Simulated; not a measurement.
What PBE and CCSDT(Q) cost for GaAlHCl

GaAlHCl has 4 atoms, and is taken here with a charge of +1 and with spin multiplicity 2. A run at the CCSDT(Q)/cc-pVDZ level (68 basis functions) took 66 s, on 1 thread of an Intel Xeon at 2.6 GHz.

Neighbour distances: Ga–Al 2.52 Å, Al–Cl 2.11 Å, Al–H 1.58 Å. Single points, run with an electronic-structure code. Settings: cc-pVDZ (68 functions). Each run used 1 thread of an Intel Xeon at 2.6 GHz.

Method         Energy (hartree)  Correlation energy (hartree)  Wall time  Notes
PBE            −2627.20010       –                             2.6 s      unrestricted
B97M-V         −2627.26993       –                             11 s       unrestricted
r²SCAN         −2627.74283       –                             6.0 s      unrestricted
HF             −2625.02804       –                             1.9 s      unrestricted
B3LYP          −2627.90617       –                             3.7 s      unrestricted
PBE0           −2627.30013       –                             4.0 s      unrestricted
ωB97M-V        −2627.67853       –                             14 s       unrestricted
PBE-QIDH       −2626.70373       –                             4.0 s      24 frozen orbitals; unrestricted
MP2            −2625.25435       −0.23123                      9.5 s      19 frozen orbitals; restricted open-shell; also forces
RPA@PBE        −2625.38829       −0.39926                      4.3 s      24 frozen orbitals; unrestricted
MRCISD+Q(9,9)  −2625.27718       –                             82 s       frozen core; restricted open-shell
BCCD           −2625.27230       −0.24426                      7.5 s      24 frozen orbitals; unrestricted
CCSD(T)        −2625.29711       −0.26907                      11 s       19 frozen orbitals; unrestricted
CCSDT(Q)       −2625.27984       −0.25180                      66 s       24 frozen orbitals; unrestricted

No ratio to PBE is drawn for the higher levels, because of different settings or searches for a lower state.

The CCSDT(Q) run was launched with:
    dft run in.yaml --threads 1 --pin off --events-out ev --progress --plain --max-ram 2393MiB

Each time is the wall time of a single run on a host shared with other jobs, which makes it rough. The program was a development build of December 2026, and later builds may differ in speed. Unless noted, its times include a search for a lower state from other starts. Results belong to these settings; their convergence is not shown here.
